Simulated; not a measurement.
# The cost of calculations on CH10ClPSi3

CH10ClPSi3 (SMILES [SiH3]C([SiH3])[SiH](P)Cl) has 16 atoms, and is taken here as neutral and with spin multiplicity 1. A run at the CCSD(T)/def2-SVP level (154 basis functions) took 24 s, on 4 threads of an Arm Neoverse V1.

Neighbour distances include: Si–Cl 2.09 Å, Si–P 2.26 Å, Si–C 1.87 to 1.90 Å, P–H 1.43 Å. Single points, computed with an electronic-structure code. Each run used 4 threads of an Arm Neoverse V1.

| Method | Basis | Energy (hartree) | Correlation energy (hartree) | Wall time | Notes |
| --- | --- | --- | --- | --- | --- |
| MP2 | def2-TZVPP (381 functions) | −1711.77113 | −0.90392 | 14 s | 26 frozen orbitals |
| CCSD(T) | def2-SVP (154 functions) | −1711.05891 | −0.82182 | 24 s | 26 frozen orbitals |

No cost ratio is given, since the runs differ in settings.

Another geometry was used too. Neighbour distances include: Si–Cl 2.03 Å, Si–P 2.24 Å, Si–C 1.90 to 1.91 Å, P–H 1.38 Å. Single point, run with an electronic-structure code. Settings: def2-SVP (154 functions); no search from other starts. r²SCAN-D4 took 2.6 s on 4 threads of an Arm Neoverse V1. Result: energy −1713.49951 hartree.

The CCSD(T)/def2-SVP run was launched with `dft run input.yaml --threads 4 --pin off --max-ram 7830MiB --events-out events.jsonl --progress --plain --runs-dir runs`.

Times are wall-clock times, each measured once on a shared host, where other jobs can slow it. The times of the program are those of a development build of December 2026. Unless noted, its times include a search for a lower state from other starts. The results hold for the settings shown, and need not be converged.
